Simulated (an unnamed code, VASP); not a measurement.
# Mg3Zn3O6: results and run times by method

The system is an interface cell of composition Mg3Zn3O6. A run at the HSE06 level (12 atoms, 4×4×1 k mesh) needed 5.9 s in the unnamed code, on one NVIDIA GB300 GPU and 8 threads of an Arm Neoverse V2.

Cell: 12 atoms, edges of 3.230, 3.230 and 15.584 Å, angles of 90°, 90° and 120°. Single points with forces, populations and analysis of states, run with the unnamed code. Settings: a 4×4×1 k mesh; no spin polarisation. Each run used one NVIDIA GB300 GPU and 8 threads of an Arm Neoverse V2.

| Method | Basis | Gap (eV) | Largest force (eV/Å) | Wall time |
| --- | --- | --- | --- | --- |
| r²SCAN | PAW, 500 eV | 1.92 | 0.086 | 1.9 s |
| HSE06 | PAW, 420 eV | 3.19 | 0.126 | 5.9 s |

No ratio is drawn from the two times, since the runs differ in settings.

The cell is the same as above. Single points with forces and stress, run with VASP 6.6.1. Settings: no spin polarisation. Hardware for each run: 1 MPI rank on an AMD EPYC (Zen 5).

| Method | Basis | k mesh | Gap (eV) | Largest force (eV/Å) | Notes |
| --- | --- | --- | --- | --- | --- |
| PBEsol | PAW (Mg, O, Zn), 520 eV | 6×6×1 | 1.37 | 0.067 | also fields on a grid |
| r²SCAN | PAW (Mg, O, Zn), 580 eV | 4×4×1 | 1.91 | 0.165 |  |
| HSE06 | PAW (Mg, O, Zn), 520 eV | 4×4×1 | 3.15 | 0.198 | PRECFOCK = Fast; also fields on a grid |

The HSE06 (unnamed code) run was launched with `dft run in.yaml --threads 8 --pin off --max-ram 76000MiB --runs-dir r --events-out ev --progress --plain --backend cuda --devices 0,`.

Each time is the wall time of a single run on a host shared with other jobs, which makes it rough. Other jobs may have used the GPU too. The times of the unnamed code are those of a development build of December 2026. Gaps lie between the cell's highest filled and lowest empty level on the k mesh. Results belong to these settings; their convergence is not shown here.
